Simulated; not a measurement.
# ZnSnSiH4O: results and run times by method

ZnSnSiH4O has 8 atoms, and is taken here as neutral and with spin multiplicity 1. A run at the r²SCAN-D4/def2-SVP level (109 basis functions) finished in 2.7 s, on 2 threads of an Arm Neoverse V2. Every run below took under ten seconds.

Neighbour distances include: Zn–Sn 2.49 Å, Sn–Si 2.59 Å, Zn–O 2.27 Å, Si–O 1.70 Å. Single points, run with an electronic-structure code. Hardware for each run: 2 threads of an Arm Neoverse V2.

| Method | Basis | Energy (hartree) | HOMO–LUMO gap (eV) | Wall time | Notes |
| --- | --- | --- | --- | --- | --- |
| r²SCAN-D4 | def2-SVP (109 functions) | −2360.42488 | 2.05 | 2.7 s | no search from other starts; core potential |
| HF | STO-3G (63 functions) | −8082.35010 | – | 5.4 s |  |

No cost ratio is given, since the runs differ in settings.

The r²SCAN-D4/def2-SVP run was launched with `dft run input.yaml --threads 2 --pin off --max-ram 4350MiB --events-out events.jsonl --progress --plain --runs-dir runs`.

Each time is the wall time of a single run on a host shared with other jobs, which makes it rough. The times of the program are those of a development build of December 2026. Unless noted, its times include a search for a lower state from other starts. Results belong to these settings; their convergence is not shown here.
